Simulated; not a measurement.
AlBSi at 10 levels of theory: results, times and hardware

AlBSi has 3 atoms, and is taken here with a charge of +1 and with spin multiplicity 4, which need not be its ground state. A run at the SC-NEVPT2(9,11)/cc-pVDZ level (50 basis functions) needed 21 s, on 1 thread of an AMD EPYC 9R45 (Zen 5).

Neighbour distances: Al–Si 2.37 Å, Al–B 2.04 Å. Single points, computed with an electronic-structure code.

Method           Basis                    Energy (hartree)  Correlation energy (hartree)  Wall time  Hardware                                            Notes
PBE              cc-pVTZ (98 functions)   −555.96123        –                             5.5 s      1 × NVIDIA H100 + 2 threads, AMD EPYC 7R13 (Zen 3)  unrestricted
r²SCAN           cc-pVTZ (98 functions)   −556.20518        –                             8.0 s      1 × NVIDIA H100 + 2 threads, AMD EPYC 7R13 (Zen 3)  unrestricted; also forces
HF               cc-pVTZ (98 functions)   −555.11489        –                             11 s       1 thread, AMD EPYC 7R13 (Zen 3)                     unrestricted
B3LYP            cc-pVTZ (98 functions)   −556.31557        –                             3.0 s      1 × NVIDIA H100 + 2 threads, AMD EPYC 7R13 (Zen 3)  unrestricted
HSE06            cc-pVDZ (50 functions)   −555.97028        –                             5.5 s      1 thread, AMD EPYC 9R45 (Zen 5)                     unrestricted
ωB97X-V          cc-pVTZ (98 functions)   −556.15918        –                             7.0 s      1 × NVIDIA H100 + 2 threads, AMD EPYC 7R13 (Zen 3)  unrestricted
B2PLYP           cc-pVTZ (98 functions)   −556.00823        –                             4.0 s      1 × NVIDIA H100 + 2 threads, AMD EPYC 7R13 (Zen 3)  11 frozen orbitals; unrestricted
MP2              def2-SVP (50 functions)  −555.97706        −0.14387                      3.0 s      1 thread, AMD EPYC 9R45 (Zen 5)                     no frozen orbitals; restricted open-shell; density fitting; scalar-relativistic
RPA@PBE          cc-pVTZ (98 functions)   −555.46585        −0.42513                      11 s       1 × NVIDIA H100 + 2 threads, AMD EPYC 7R13 (Zen 3)  11 frozen orbitals; unrestricted
SC-NEVPT2(9,11)  cc-pVDZ (50 functions)   −555.25146        –                             21 s       1 thread, AMD EPYC 9R45 (Zen 5)                     frozen core; restricted open-shell

No ratio to PBE/cc-pVTZ is drawn for the higher levels, because of different hardware or settings or searches for a lower state. ⟨S²⟩ of the unrestricted determinant reaches 4.18, against 3.75 for a pure spin state. A busy host probably lengthened the run of ωB97X-V/cc-pVTZ.

The SC-NEVPT2(9,11)/cc-pVDZ run was launched with:
    dft run in.yaml --threads 1 --pin off --events-out ev --progress --plain --max-ram 2393MiB

Each time is the wall time of a single run on a shared host, where other jobs can slow it. Other jobs may have used the GPU too. The program was a development build of December 2026, and later builds may differ in speed. Unless noted, its times include a search for a lower state from other starts. The results hold for the settings shown, and need not be converged.
